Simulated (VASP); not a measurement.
# What PBE and r²SCAN cost for FeO

The system is a periodic cell of composition FeO. A run at the r²SCAN level (4 atoms, 4×4×3 k mesh) finished in 9.5 min in VASP, with 1 MPI rank on an AMD EPYC (Zen 5).

Starting cell: 4 atoms, edges of 5.254 Å, angles of 33.6°, 9.87 Å³ per atom. Relaxation of the atoms, computed with VASP 6.6.1. Further output: populations. Settings: plane waves to 520 eV with PAW (Fe, O); a 3×3×3 k mesh; spin-polarised. PBE+U (U = 3 eV on Fe) took 5.6 min with 1 MPI rank on an Intel Xeon. Result: no gap.

Another cell: 4 atoms, edges of 3.783, 3.800 and 3.808 Å, angles of 59.6°, 60.1° and 60.3°, 9.68 Å³ per atom. Single point with forces, stress and populations, run with VASP 6.6.1. Settings: plane waves to 660 eV with PAW (Fe, O); a 4×4×3 k mesh; spin-polarised. r²SCAN took 9.5 min with 1 MPI rank on an AMD EPYC (Zen 5). Result: no gap, pressure −11.3 GPa, largest force 0.239 eV/Å.

The time of r²SCAN includes a first step with PBE, which took 56 s.

Each step of the r²SCAN run was launched with `mpirun -np 1 vasp_std > vasp.out`.

Times are wall-clock times, each measured once on a shared host, where other jobs can slow it. The 3×3×3 and 4×4×3 meshes are coarse, and a denser one would cost more. The results hold for the settings shown, and need not be converged.
